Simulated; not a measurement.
# What PBE and HSE06 cost for Sr8ScTi7O24

The system is a supercell of composition Sr8ScTi7O24 with a charge of −1 per cell. A run at the HSE06 level (40 atoms, 1×1×1 shifted k mesh) finished in 12 s, on one NVIDIA GB300 GPU and 8 threads of an Arm Neoverse V2.

Cell: 40 atoms, edges of 7.783 Å, angles of 90°, 11.79 Å³ per atom. Single points with forces, populations and analysis of states, computed with an electronic-structure code. Settings: a 1×1×1 shifted k mesh; no spin polarisation; symmetry off.
- PBE (plane waves to 420 eV with PAW): 19 s on 2 threads of an AMD EPYC 7R13 (Zen 3); gap 2.80 eV, largest force 0.069 eV/Å
- r²SCAN (plane waves to 500 eV with PAW): 36 s on 2 threads of an AMD EPYC 7R13 (Zen 3); gap 3.16 eV, largest force 0.092 eV/Å
- HSE06 (plane waves to 420 eV with PAW): 12 s on one NVIDIA GB300 GPU and 8 threads of an Arm Neoverse V2; gap 4.36 eV, largest force 0.272 eV/Å

No ratio to PBE is drawn for r²SCAN or HSE06, since the runs differ in hardware or settings. From PBE to HSE06 the gap goes from 2.80 to 4.36 eV.

The r²SCAN run was launched with `dft run in.yaml --threads 2 --pin off --max-ram 20900MiB --runs-dir r --events-out ev --progress --plain`.

Times are wall-clock times, each measured once on a shared host, where other jobs can slow it. Other jobs may have used the GPU too. The program was a development build of December 2026, and later builds may differ in speed. Gaps lie between the cell's highest filled and lowest empty level on the k mesh. The 1×1×1 mesh is coarse, and a denser one would cost more. The results hold for the settings shown, and need not be converged.
